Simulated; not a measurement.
# AlNH2Se at 3 levels of theory: results, times and hardware

AlNH2Se (SMILES [NH2][Al+][Se-]) has 5 atoms, and is taken here as neutral and with spin multiplicity 3, which need not be its ground state. A run at the CCSD(T)/def2-TZVPP level (149 basis functions) needed 2.0 min, on 2 threads of an Arm Neoverse V1. Every run below took under five minutes.

Neighbour distances: Al–Se 2.38 Å, Al–N 1.79 Å, N–H 1.01 Å. Single points, computed with an electronic-structure code. Settings: unrestricted. Each run used 2 threads of an Arm Neoverse V1.

| Method | Basis | Energy (hartree) | Correlation energy (hartree) | Dipole (D) | Wall time | Notes |
| --- | --- | --- | --- | --- | --- | --- |
| PBE0 | def2-TZVPD (155 functions) | −2699.52023 | – | 1.87 | 22 s | also forces |
| CCSD(T) | def2-TZVPP (149 functions) | −2698.00155 | −0.54630 | – | 2.0 min | 15 frozen orbitals |

No ratio is drawn from the two times, since the runs differ in settings.

Another geometry was used too. Neighbour distances: Al–Se 2.38 Å, Al–N 1.79 Å, N–H 1.01 to 1.02 Å. Single point, run with an electronic-structure code. Settings: def2-SVP (74 functions); unrestricted; no search from other starts. r²SCAN-D4 took 4.2 s on 2 threads of an Arm Neoverse V1. Result: energy −2699.47121 hartree.

The CCSD(T)/def2-TZVPP run was launched with `dft run input.yaml --threads 2 --pin off --max-ram 4350MiB --events-out events.jsonl --progress --plain --runs-dir runs`.

Each time is the wall time of a single run on a shared host, where other jobs can slow it. The program was a development build of December 2026, and later builds may differ in speed. Unless noted, its times include a search for a lower state from other starts. The results hold for the settings shown, and need not be converged.
